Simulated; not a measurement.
# The cost of calculations on C5H10BNO

C5H10BNO (SMILES CB1CCN(C=O)C1) has 18 atoms, and is taken here as neutral and with spin multiplicity 1. A run at the CCSD(T)/def2-SVP level (162 basis functions) needed 63 s, on 4 threads of an Arm Neoverse V2.

Neighbour distances include: C–O 1.22 Å, C–N 1.36 to 1.47 Å, C–C 1.54 Å, B–C 1.56 to 1.59 Å. Single points, computed with an electronic-structure code. Each one ran with 4 threads of an Arm Neoverse V2.
- MP2 (def2-TZVPP, 388 functions; 8 frozen orbitals): 12 s; energy −350.67379 hartree, correlation energy −1.36771 hartree
- CCSD(T) (def2-SVP, 162 functions; 8 frozen orbitals): 63 s; energy −350.13826 hartree, correlation energy −1.22007 hartree

No cost ratio is given, since the runs differ in settings.

Another geometry was used too. Neighbour distances include: C–O 1.21 Å, C–N 1.33 to 1.45 Å, C–C 1.53 Å, B–C 1.56 to 1.58 Å. Single point, run with an electronic-structure code. Settings: def2-SVP (162 functions); no search from other starts. r²SCAN-D4 took 2.3 s on 4 threads of an Arm Neoverse V2. Result: energy −350.93224 hartree.

The CCSD(T)/def2-SVP run was launched with `dft run input.yaml --threads 4 --pin off --max-ram 7830MiB --events-out events.jsonl --progress --plain --runs-dir runs`.

Each time is the wall time of a single run on a shared host, where other jobs can slow it. The times of the program are those of a development build of December 2026. Unless noted, its times include a search for a lower state from other starts. Results belong to these settings; their convergence is not shown here.
